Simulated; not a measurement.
# The cost of calculations on CH6MgSi

CH6MgSi has 9 atoms, and is taken here with a charge of −1 and with spin multiplicity 2. A run at the PBE0-D4/def2-SVPD level (113 basis functions) needed 3.0 min, on 1 thread of an Arm Neoverse V2. Every run below took under five minutes.

Neighbour distances: Mg–Si 2.59 Å, Mg–C 2.09 Å, Si–H 1.50 Å, C–H 1.10 Å. Single point with forces, computed with an electronic-structure code. Settings: def2-SVPD (113 functions); unrestricted. PBE0-D4 took 3.0 min on 1 thread of an Arm Neoverse V2. Result: energy −530.78799 hartree.

Another geometry was used too. Neighbour distances: Mg–Si 2.63 Å, Mg–C 2.11 Å, Si–H 1.49 Å, C–H 1.10 Å. Single point with forces, computed with an electronic-structure code. Settings: def2-SVPD (113 functions); unrestricted. HF took 39 s on 1 thread of an Arm Neoverse V2. Result: energy −529.66208 hartree.

The PBE0-D4 run was launched with `dft run input.yaml --threads 1 --pin off --max-ram 2560MiB --backend cpu --events-out ev --progress --plain --runs-dir out`.

Times are wall-clock times, each measured once on a shared host, where other jobs can slow it. The times of the program are those of a development build of December 2026. Unless noted, its times include a search for a lower state from other starts. The results hold for the settings shown, and need not be converged.
